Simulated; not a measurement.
# Timings for C2H9ClSi3: r²SCAN, CCSD(T) and more

C2H9ClSi3 (SMILES C=C[SiH2][SiH2][SiH2]Cl) has 15 atoms, and is taken here as neutral and with spin multiplicity 1. A run at the CCSD(T)/def2-SVP level (145 basis functions) needed 56 s, on 2 threads of an Intel Xeon at 2.5 GHz (Skylake/Cascade Lake). Every run below took under a minute.

Neighbour distances include: Si–Cl 2.10 Å, Si–Si 2.36 to 2.37 Å, Si–C 1.88 Å, C–C 1.34 Å. Single points, run with an electronic-structure code. Hardware for each run: 2 threads of an Intel Xeon at 2.5 GHz (Skylake/Cascade Lake).
- MP2 (def2-TZVPP, 356 functions; 22 frozen orbitals): 47 s; energy −1408.25975 hartree, correlation energy −0.88299 hartree
- CCSD(T) (def2-SVP, 145 functions; 22 frozen orbitals): 56 s; energy −1407.63263 hartree, correlation energy −0.80888 hartree

No ratio is drawn from the two times, since the runs differ in settings.

Another geometry was used too. Neighbour distances include: Si–Cl 2.04 Å, Si–Si 2.32 to 2.33 Å, Si–C 1.88 Å, C–C 1.32 Å. Single point, computed with an electronic-structure code. Settings: def2-SVP (145 functions); no search from other starts. r²SCAN-D4 took 5.7 s on 2 threads of an Intel Xeon at 2.5 GHz (Skylake/Cascade Lake). Result: energy −1409.68425 hartree, HOMO–LUMO gap 5.30 eV.

The CCSD(T)/def2-SVP run was launched with `dft run input.yaml --threads 2 --pin off --max-ram 5220MiB --events-out events.jsonl --progress --plain --runs-dir runs`.

Each time is the wall time of a single run on a shared host, where other jobs can slow it. The times of the program are those of a development build of December 2026. Unless noted, its times include a search for a lower state from other starts. The results hold for the settings shown, and need not be converged.
